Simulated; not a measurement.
# C3H5B: results and run times by method

C3H5B has 9 atoms, and is taken here as neutral and with spin multiplicity 1. A run at the CCSD(T)/def2-TZVPP level (194 basis functions) finished in 35 s, on 2 threads of an Arm Neoverse V2. Every run below took under a minute.

Neighbour distances: C–C 1.21 Å, B–C 1.51 to 1.56 Å, C–H 1.07 to 1.10 Å, B–H 1.20 Å. Single points, run with an electronic-structure code. Settings: def2-TZVPP (194 functions). Hardware for each run: 2 threads of an Arm Neoverse V2.

| Method | Energy (hartree) | Correlation energy (hartree) | HOMO–LUMO gap (eV) | Wall time | Notes |
| --- | --- | --- | --- | --- | --- |
| PBE-D4 | −141.95710 | – | – | 1.4 s |  |
| r²SCAN-D4 | −142.06855 | – | – | 2.8 s |  |
| B3LYP-D4 | −142.18430 | – | – | 1.9 s |  |
| PBE0-D4 | −141.97685 | – | 6.03 | 1.9 s |  |
| ωB97M-V | −142.08919 | – | – | 6.0 s |  |
| CCSD(T) | −141.82888 | −0.63379 | – | 35 s | 4 frozen orbitals |

At the same numerical settings on the same kind of machine, r²SCAN-D4 took about 1.9 times as long as PBE-D4, ωB97M-V about 4.1 times and CCSD(T) about 24 times.

The CCSD(T) run was launched with `dft run in.yaml --threads 2 --pin off --events-out ev --progress --plain --max-ram 4352MiB`.

Times are wall-clock times, each measured once on a host shared with other jobs, which makes it rough. The program was a development build of December 2026, and later builds may differ in speed. Unless noted, its times include a search for a lower state from other starts. The results hold for the settings shown, and need not be converged.
